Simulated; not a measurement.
# How long does RPA@PBE take for C2H11B7?

C2H11B7 has 20 atoms, and is taken here with a charge of −2 and with spin multiplicity 1. A run at the RPA@PBE/def2-SVPD level (268 basis functions) needed 12 s, on 4 threads of an Arm Neoverse V2, building on an earlier run. Every run below took under a minute.

Neighbour distances include: C–C 1.54 Å, B–C 1.62 Å, B–B 1.67 to 1.84 Å, C–H 1.11 to 1.12 Å. Single points, run with an electronic-structure code. Settings: no search from other starts. Each run used 4 threads of an Arm Neoverse V2.

| Method | Basis | Energy (hartree) | Correlation energy (hartree) | HOMO–LUMO gap (eV) | Wall time | Notes |
| --- | --- | --- | --- | --- | --- | --- |
| BLYP-D4 | def2-TZVPD (432 functions) | −256.74126 | – | 1.76 | 9.5 s | started from an earlier run |
| PBE-D4 | def2-TZVPD (432 functions) | −256.50716 | – | 1.86 | 9.5 s | started from an earlier run; also forces |
| r²SCAN-D4 | def2-TZVPD (432 functions) | −256.72984 | – | 2.60 | 13 s | started from an earlier run |
| HF | STO-3G (56 functions) | −251.53664 | – | 18.53 | 0.25 s |  |
| B3LYP-D4 | def2-TZVPD (432 functions) | −256.93838 | – | 2.95 | 14 s | started from an earlier run |
| PBE0-D4 | def2-TZVPD (432 functions) | −256.56935 | – | 3.32 | 15 s | started from an earlier run |
| r²SCAN0-D4 | def2-TZVPD (432 functions) | −256.72224 | – | 3.81 | 17 s | started from an earlier run |
| MP2 | def2-SVPD (268 functions) | −255.68967 | −1.04174 | – | 6.5 s | 9 frozen orbitals; started from an earlier run |
| RPA@PBE | def2-SVPD (268 functions) | −256.30885 | −1.71693 | – | 12 s | 9 frozen orbitals; started from an earlier run |

No ratio to PBE-D4/def2-TZVPD is drawn for the higher levels, since the runs differ in settings. The highest filled level lies above zero in at least one run, where the extra charge is then held only by the finite basis.

The RPA@PBE/def2-SVPD run was launched with `dft run in.yaml --threads 4 --pin off --events-out ev --progress --plain --max-ram 4787MiB`.

Times are wall-clock times, each measured once on a shared host, where other jobs can slow it. The program was a development build of December 2026, and later builds may differ in speed. Results belong to these settings; their convergence is not shown here.
